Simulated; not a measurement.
# Timings for NH2TeO: r²SCAN, CCSD(T) and more

NH2TeO (SMILES N[Te][O-]) has 5 atoms, and is taken here with a charge of −1 and with spin multiplicity 1. A run at the CCSD(T)/def2-SVPD level (94 basis functions) took 21 s, on 1 thread of an AMD EPYC 7R43 (Zen 3). Every run below took under a minute.

Neighbour distances: Te–O 1.92 Å, N–Te 2.16 Å, N–H 1.02 Å. Single points, computed with an electronic-structure code. Settings: core potential. Hardware for each run: 1 thread of an AMD EPYC 7R43 (Zen 3).

| Method | Basis | Energy (hartree) | Correlation energy (hartree) | HOMO–LUMO gap (eV) | Wall time | Notes |
| --- | --- | --- | --- | --- | --- | --- |
| PBE0 | def2-TZVPD (154 functions) | −399.12946 | – | 2.90 | 6.6 s | also forces |
| MP2 | def2-TZVPPD (170 functions) | −398.44999 | −0.95897 | – | 8.1 s | 6 frozen orbitals |
| CCSD(T) | def2-SVPD (94 functions) | −397.89996 | −0.58061 | – | 21 s | 6 frozen orbitals |

No ratio to PBE0/def2-TZVPD is drawn for MP2/def2-TZVPPD or CCSD(T)/def2-SVPD, since the runs differ in settings. The highest filled level lies above zero in at least one run, where the extra charge is then held only by the finite basis.

Another geometry was used too. Neighbour distances: Te–O 1.90 Å, N–Te 2.14 Å, N–H 1.01 Å. Single point, computed with an electronic-structure code. Settings: def2-SVPD (94 functions); no search from other starts; core potential. r²SCAN-D4 took 4.5 s on 1 thread of an AMD EPYC 7R43 (Zen 3). Result: energy −399.14123 hartree.

The CCSD(T)/def2-SVPD run was launched with `dft run input.yaml --threads 1 --pin off --max-ram 2610MiB --events-out events.jsonl --progress --plain --runs-dir runs`.

Each time is the wall time of a single run on a host shared with other jobs, which makes it rough. The program was a development build of December 2026, and later builds may differ in speed. Unless noted, its times include a search for a lower state from other starts. The results hold for the settings shown, and need not be converged.
